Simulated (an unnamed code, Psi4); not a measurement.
# How long does B2PLYP take for C3H5?

C3H5 has 8 atoms, and is taken here with a charge of −1 and with spin multiplicity 3, which need not be its ground state. A run at the B2PLYP/6-311+G** level (96 basis functions) took 53 s in Psi4, on 1 thread of an Intel Xeon 6975P-C (Granite Rapids).

Neighbour distances: C–C 1.38 Å, C–H 1.08 to 1.09 Å. Single points, computed with the unnamed code. Settings: def2-TZVPD (156 functions); unrestricted; no search from other starts. Hardware for each run: 2 threads of an Arm Neoverse N1.
- PBE-D4 (started from an earlier run): energy −117.08739 hartree
- r²SCAN-D4 (started from an earlier run): energy −117.17280 hartree
- PBE0-D4: energy −117.09975 hartree

No ratio to PBE-D4 is drawn for r²SCAN-D4 or PBE0-D4, because of different settings or a start from an earlier run. The highest filled level lies above zero in at least one run, where the extra charge is then held only by the finite basis.

Another geometry was used too. Neighbour distances: C–C 1.37 Å, C–H 1.08 to 1.10 Å. Single points, computed with Psi4 1.11. Settings: 6-311+G** (96 functions); unrestricted. Each run used 1 thread of an Intel Xeon 6975P-C (Granite Rapids).
- ωB97M-V: 10 min; energy −117.13097 hartree
- B2PLYP (3 frozen orbitals; density fitting for correlation): 53 s; energy −117.07000 hartree

The highest filled level lies above zero in at least one run, where the extra charge is then held only by the finite basis.

The B2PLYP/6-311+G** run was launched with `python run.py`.

Times are wall-clock times, each measured once on a host shared with other jobs, which makes it rough. The unnamed code was a development build of December 2026. The results hold for the settings shown, and need not be converged.
